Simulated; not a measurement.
What PBE and CCSDT(Q) cost for CH3Si

CH3Si has 5 atoms, and is taken here with a charge of +1 and with spin multiplicity 3, which need not be its ground state. A run at the CCSDT(Q)/cc-pVDZ level (47 basis functions) needed 11 s, on 1 thread of an AMD EPYC 9R45 (Zen 5). Every run below took under a minute.

Neighbour distances: Si–C 1.67 Å, Si–H 1.48 Å, C–H 1.07 Å. Single points, run with an electronic-structure code. Settings: cc-pVDZ (47 functions); unrestricted. Hardware for each run: 1 thread of an AMD EPYC 9R45 (Zen 5).

Method    Energy (hartree)  Correlation energy (hartree)  Wall time  Notes
PBE       −328.71747        –                             0.39 s
r²SCAN    −328.87875        –                             0.87 s
HF        −328.15133        –                             0.15 s
B3LYP     −328.95192        –                             0.51 s
PBE0      −328.75743        –                             0.54 s
ωB97M-V   −328.88427        –                             1.8 s
B2PLYP    −328.75858        –                             0.57 s     6 frozen orbitals
RPA@PBE   −328.46658        −0.33639                      0.75 s     6 frozen orbitals
CCSD(T)   −328.35042        −0.19909                      0.48 s     6 frozen orbitals
CCSDT(Q)  −328.35164        −0.20031                      11 s       6 frozen orbitals

No ratio to PBE is drawn for the higher levels, because of searches for a lower state. CCSDT(Q) lies 1.22 millihartree below CCSD(T).

The CCSDT(Q) run was launched with:
    dft run in.yaml --threads 1 --pin off --events-out ev --progress --plain --max-ram 2393MiB

Each time is the wall time of a single run on a shared host, where other jobs can slow it. The program was a development build of December 2026, and later builds may differ in speed. Unless noted, its times include a search for a lower state from other starts. Results belong to these settings; their convergence is not shown here.
